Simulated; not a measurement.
# ScZn at 3 levels of theory: results, times and hardware

The system is a crystal of composition ScZn. A run at the r²SCAN level (4 atoms, 10×14×10 k mesh) needed 65 s, on 4 threads of an Intel Xeon at 2.7 GHz. Every run below took under five minutes.

Cell: 4 atoms, space group Pm-3m, edges of 4.739, 3.353 and 4.739 Å, angles of 90°, 18.83 Å³ per atom. Single points with forces, stress, bands on a path, DOS, Bader charges, populations and fields on a grid, run with an electronic-structure code. Settings: a 10×14×10 k mesh; no spin polarisation. Hardware for each run: 4 threads of an Intel Xeon at 2.7 GHz.

| Method | Basis | Gap (eV) | Pressure (GPa) | Wall time |
| --- | --- | --- | --- | --- |
| PBE | PAW, 420 eV | none | 0.0 | 24 s |
| PBEsol | PAW, 420 eV | none | −3.4 | 37 s |
| r²SCAN | PAW, 500 eV | none | −1.5 | 65 s |

No ratio to PBE is drawn for r²SCAN, since the runs differ in settings.

The r²SCAN run was launched with `dft run input.yaml --threads 4 --pin off --max-ram 8192MiB --backend cpu --events-out ev --progress --plain --runs-dir out`.

Times are wall-clock times, each measured once on a host shared with other jobs, which makes it rough. The times of the program are those of a development build of December 2026. The results hold for the settings shown, and need not be converged.
